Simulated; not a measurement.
# The cost of calculations on Ba7Ti8CuO24

The system is a supercell of composition Ba7Ti8CuO24 with a charge of +1 per cell. A run at the HSE06 level (40 atoms, 1×1×1 shifted k mesh) took 1.8 min, on 7 threads of an Arm Neoverse V2. Every run below took under five minutes.

Starting cell: 40 atoms, edges of 7.940 Å, angles of 90°, 12.52 Å³ per atom. Relaxation of the atoms, computed with an electronic-structure code. Further output: populations. Settings: plane waves to 420 eV with PAW; a 1×1×1 shifted k mesh; no spin polarisation; symmetry off. PBEsol took 92 s on 7 threads of an Arm Neoverse V2. Result: gap 0.84 eV.

Cell: 40 atoms, edges of 7.940 Å, angles of 90°, 12.52 Å³ per atom. Its atoms' positions may differ from those above. Single point with forces, populations and analysis of states, run with an electronic-structure code. Settings: plane waves to 420 eV with PAW; a 1×1×1 shifted k mesh; no spin polarisation; symmetry off. HSE06 took 1.8 min on 7 threads of an Arm Neoverse V2. Result: gap 2.24 eV, largest force 0.358 eV/Å.

The HSE06 run was launched with `dft run in.yaml --threads 7 --pin off --max-ram 13300MiB --runs-dir r --events-out ev --progress --plain`.

Times are wall-clock times, each measured once on a shared host, where other jobs can slow it. The program was a development build of December 2026, and later builds may differ in speed. Gaps lie between the cell's highest filled and lowest empty level on the k mesh. The 1×1×1 mesh is coarse, and a denser one would cost more. Results belong to these settings; their convergence is not shown here.
